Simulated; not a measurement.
What PBE and PBE0 cost for AuCl4

AuCl4 has 5 atoms, and is taken here as neutral and with spin multiplicity 2. A run at the PBE0-D4/def2-TZVPD level (227 basis functions) took 36 s, on 4 threads of an AMD EPYC 7B13 (Zen 3), building on an earlier run. Every run below took under a minute.

Neighbour distances: Au–Cl 2.33 Å. Single points, run with an electronic-structure code. Settings: def2-TZVPD (227 functions); unrestricted; no search from other starts; core potential; started from an earlier run. Each one ran with 4 threads of an AMD EPYC 7B13 (Zen 3).

Method     Energy (hartree)  Wall time
PBE-D4     −1975.92774       9.5 s
r²SCAN-D4  −1976.56039       24 s
PBE0-D4    −1975.98975       36 s

No ratio to PBE-D4 is drawn for r²SCAN-D4 or PBE0-D4, because of a start from an earlier run.

The PBE0-D4 run was launched with:
    dft run in.yaml --threads 4 --pin off --events-out ev --progress --plain --max-ram 3916MiB

Times are wall-clock times, each measured once on a shared host, where other jobs can slow it. The times of the program are those of a development build of December 2026. Results belong to these settings; their convergence is not shown here.
